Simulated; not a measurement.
# What PBEsol and HSE06 cost for AlSi48C48

The system is a supercell of composition AlSi48C48 with a charge of +4 per cell. A run at the HSE06 level (97 atoms, 1×1×1 shifted k mesh) finished in 29 s, on one NVIDIA GB200 GPU and 8 threads of an Arm Neoverse V2.

Cell: 97 atoms, edges of 9.234, 10.663 and 10.076 Å, angles of 90°, 10.23 Å³ per atom. Single point with forces, populations and analysis of states, computed with an electronic-structure code. Settings: plane waves to 420 eV with PAW; a 1×1×1 shifted k mesh; spin-polarised; symmetry off. HSE06 took 29 s on one NVIDIA GB200 GPU and 8 threads of an Arm Neoverse V2. Result: largest force 0.146 eV/Å.

At one k point in this cell, the results of HSE06 may be off.

Starting cell: 97 atoms, edges of 9.234, 10.663 and 10.076 Å, angles of 90°, 10.23 Å³ per atom. Its atoms' positions may differ from those above. Relaxation of the atoms, computed with an electronic-structure code. Further output: populations. Settings: plane waves to 420 eV with PAW; a 1×1×1 shifted k mesh; spin-polarised; symmetry off. PBEsol took 6.7 s on one NVIDIA GB200 GPU and 8 threads of an Arm Neoverse V2. Result: gap 0.05 eV, net moment 0.86 μB.

The HSE06 run was launched with `dft run in.yaml --threads 8 --pin off --max-ram 118750MiB --runs-dir r --events-out ev --progress --plain --backend cuda --devices 0, --max-vram 170GiB`.

Each time is the wall time of a single run on a shared host, where other jobs can slow it. Other jobs may have used the GPU too. The program was a development build of December 2026, and later builds may differ in speed. With spin, its times can include a search for a lower state. Gaps lie between the cell's highest filled and lowest empty level on the k mesh. Results belong to these settings; their convergence is not shown here.
